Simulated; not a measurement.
# The cost of calculations on BaF3

The system is a crystal of composition BaF3. A relaxation of cell and atoms at the r²SCAN level (4 atoms, 16×16×16 k mesh) finished in 6.9 min, on 1 thread of an Intel Xeon Platinum 8488C (Sapphire Rapids). Every run below took under ten minutes.

Starting cell: 4 atoms, space group I4/mmm, edges of 4.550 Å, angles of 124.4°, 124.4° and 82.6°, 15.40 Å³ per atom. Relaxations of cell and atoms, run with an electronic-structure code. Further output: populations. Settings: a 16×16×16 k mesh; spin-polarised.

| Method | Basis | Relaxed volume (Å³/atom) | Gap (eV) | Net moment (μB) | Wall time | Hardware |
| --- | --- | --- | --- | --- | --- | --- |
| PBE | PAW, 420 eV | 15.85 | none | 1.00 | 7.9 min | 1 thread, Arm Neoverse V1 |
| r²SCAN | PAW, 500 eV | 15.27 | none | 1.00 | 6.9 min | 1 thread, Intel Xeon Platinum 8488C (Sapphire Rapids) |

No ratio is drawn from the two times, since the runs differ in hardware and settings.

The r²SCAN run was launched with `dft run input.yaml --threads 1 --pin off --max-ram 2560MiB --backend cpu --events-out ev --progress --plain --runs-dir out`.

Each time is the wall time of a single run on a shared host, where other jobs can slow it. The program was a development build of December 2026, and later builds may differ in speed. With spin, its times can include a search for a lower state. Some runs may not have reached the lowest state. The results hold for the settings shown, and need not be converged.
